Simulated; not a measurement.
# BSiH7O: results and run times by method

BSiH7O has 10 atoms, and is taken here as neutral and with spin multiplicity 1. A geometry optimisation at the PBE0-D4/6-31G* level (63 basis functions) needed 27 s, on 1 thread of an Arm Neoverse V1. Every run below took under a minute.

Neighbour distances at the start: B–Si 1.97 Å, Si–H 1.50 Å, O–H 0.97 to 0.98 Å, B–H 1.20 Å. No bond of normal length joins BSiH5 and H2O, which come within 2.22 Å. Geometry optimisation, run with an electronic-structure code. Settings: 6-31G* (63 functions). PBE0-D4 took 27 s on 1 thread of an Arm Neoverse V1. Result: energy −393.47238 hartree, dipole 4.39 D.

Neighbour distances at the start: B–Si 1.97 Å, Si–H 1.50 Å, O–H 0.97 to 0.99 Å, B–H 1.20 Å. No bond of normal length joins BSiH5 and H2O, which come within 2.24 Å. Geometry optimisation, run with an electronic-structure code. Settings: 6-31G* (63 functions). r²SCAN-D4 took 38 s on 1 thread of an Arm Neoverse V1. Result: energy −393.62386 hartree, dipole 4.25 D.

The PBE0-D4 run was launched with `dft run input.yaml --threads 1 --pin off --max-ram 2048MiB --backend cpu --events-out ev --progress --plain --runs-dir out`.

Each time is the wall time of a single run on a shared host, where other jobs can slow it. The times of the program are those of a development build of December 2026. Unless noted, its times include a search for a lower state from other starts. Results belong to these settings; their convergence is not shown here.
